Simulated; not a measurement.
# How long does CCSD(T) take for C3H7BGeN2?

C3H7BGeN2 (SMILES Bc1ccn[n]1[GeH3]) has 14 atoms, and is taken here as neutral and with spin multiplicity 1. A run at the CCSD(T)/def2-SVP level (151 basis functions) took 77 s, on 2 threads of an Arm Neoverse V1.

Neighbour distances include: Ge–N 1.89 Å, N–N 1.32 Å, C–N 1.34 to 1.38 Å, C–C 1.40 Å. Single points, run with an electronic-structure code. Each one ran with 2 threads of an Arm Neoverse V1.

| Method | Basis | Energy (hartree) | Correlation energy (hartree) | Wall time | Notes |
| --- | --- | --- | --- | --- | --- |
| MP2 | def2-TZVPP (332 functions) | −2327.92555 | −1.24289 | 23 s | 15 frozen orbitals |
| CCSD(T) | def2-SVP (151 functions) | −2327.25762 | −1.11912 | 77 s | 15 frozen orbitals |

No cost ratio is given, since the runs differ in settings.

Another geometry was used too. Neighbour distances include: Ge–N 1.84 Å, N–N 1.33 Å, C–N 1.32 to 1.37 Å, C–C 1.39 to 1.40 Å. Single point, computed with an electronic-structure code. Settings: def2-SVP (151 functions); no search from other starts. r²SCAN-D4 took 4.2 s on 2 threads of an Arm Neoverse V1. Result: energy −2329.25127 hartree, HOMO–LUMO gap 4.12 eV.

The CCSD(T)/def2-SVP run was launched with `dft run input.yaml --threads 2 --pin off --max-ram 5220MiB --events-out events.jsonl --progress --plain --runs-dir runs`.

Times are wall-clock times, each measured once on a shared host, where other jobs can slow it. The program was a development build of December 2026, and later builds may differ in speed. Unless noted, its times include a search for a lower state from other starts. Results belong to these settings; their convergence is not shown here.
